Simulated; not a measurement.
# The cost of calculations on SiN2H4F2

SiN2H4F2 (SMILES F.[H]N=N[SiH2]F) has 9 atoms, and is taken here as neutral and with spin multiplicity 1. A run at the r²SCAN-D4/def2-SVP level (94 basis functions) needed 4.5 s, on 1 thread of an AMD EPYC (Zen 3). Every run below took under ten seconds.

Neighbour distances include: Si–F 1.60 Å, Si–N 1.74 Å, N–N 1.21 Å, Si–H 1.45 Å. No bond of normal length joins HF and SiN2H3F, which come within 2.45 Å. Single points, computed with an electronic-structure code. Each run used 1 thread of an AMD EPYC (Zen 3).

| Method | Basis | Energy (hartree) | HOMO–LUMO gap (eV) | Wall time | Notes |
| --- | --- | --- | --- | --- | --- |
| r²SCAN-D4 | def2-SVP (94 functions) | −600.55562 | 1.90 | 4.5 s | no search from other starts |
| HF | STO-3G (33 functions) | −591.37376 | – | 0.61 s |  |

No cost ratio is given, since the runs differ in settings.

The r²SCAN-D4/def2-SVP run was launched with `dft run input.yaml --threads 1 --pin off --max-ram 2610MiB --events-out events.jsonl --progress --plain --runs-dir runs`.

Each time is the wall time of a single run on a shared host, where other jobs can slow it. The times of the program are those of a development build of December 2026. Unless noted, its times include a search for a lower state from other starts. The results hold for the settings shown, and need not be converged.
